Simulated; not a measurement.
# CH3BSSi at 6 levels of theory: results, times and hardware

CH3BSSi has 7 atoms, and is taken here as neutral and with spin multiplicity 1. A run at the CCSD(T)/def2-TZVPP level (188 basis functions) needed 38 s, on 2 threads of an Arm Neoverse V1. Every run below took under a minute.

Neighbour distances include: Si–S 2.07 Å, B–S 1.95 Å, Si–C 1.71 Å, B–Si 2.18 Å. Single points, computed with an electronic-structure code. Settings: def2-TZVPP (188 functions). Hardware for each run: 2 threads of an Arm Neoverse V1.
- PBE-D4: 2.1 s; energy −752.07081 hartree
- r²SCAN-D4: 4.8 s; energy −752.38547 hartree
- B3LYP-D4: 3.0 s; energy −752.52676 hartree
- PBE0-D4: 3.1 s; energy −752.13860 hartree, HOMO–LUMO gap 4.45 eV
- ωB97M-V: 10 s; energy −752.40598 hartree
- CCSD(T) (12 frozen orbitals): 38 s; energy −751.39607 hartree, correlation energy −0.60796 hartree

At the same numerical settings on the same kind of machine, r²SCAN-D4 took about 2.3 times as long as PBE-D4, ωB97M-V about 4.8 times and CCSD(T) about 18 times.

The CCSD(T) run was launched with `dft run in.yaml --threads 2 --pin off --events-out ev --progress --plain --max-ram 4352MiB`.

Each time is the wall time of a single run on a shared host, where other jobs can slow it. The times of the program are those of a development build of December 2026. Unless noted, its times include a search for a lower state from other starts. The results hold for the settings shown, and need not be converged.
